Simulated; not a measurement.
# The cost of calculations on CH4FISi

CH4FISi has 8 atoms, and is taken here with a charge of −1 and with spin multiplicity 2. A run at the PBE0/def2-TZVPD level (215 basis functions) finished in 18 s, on 1 thread of an Arm Neoverse V2.

Neighbour distances include: Si–I 2.46 Å, Si–F 1.63 Å, Si–C 1.86 Å, Si–H 1.48 Å. Single point, run with an electronic-structure code. Settings: def2-TZVPD (215 functions); unrestricted; no search from other starts; core potential. PBE0 took 18 s on 1 thread of an Arm Neoverse V2. Result: energy −727.47046 hartree.

Another geometry was used too. Neighbour distances include: Si–I 2.46 Å, Si–F 1.61 Å, Si–C 1.82 Å, Si–H 1.47 Å. The geometry need not be a minimum. Single point with forces, computed with an electronic-structure code. Settings: x2c-TZVPPall (220 functions); restricted open-shell. LC-ωPBE took 15 s on 4 threads of an Arm Neoverse V1. Result: energy −7545.83845 hartree.

The PBE0/def2-TZVPD run was launched with `dft run input.yaml --threads 1 --pin off --max-ram 2610MiB --events-out events.jsonl --progress --plain --runs-dir runs`.

Times are wall-clock times, each measured once on a shared host, where other jobs can slow it. The program was a development build of December 2026, and later builds may differ in speed. Unless noted, its times include a search for a lower state from other starts. Results belong to these settings; their convergence is not shown here.
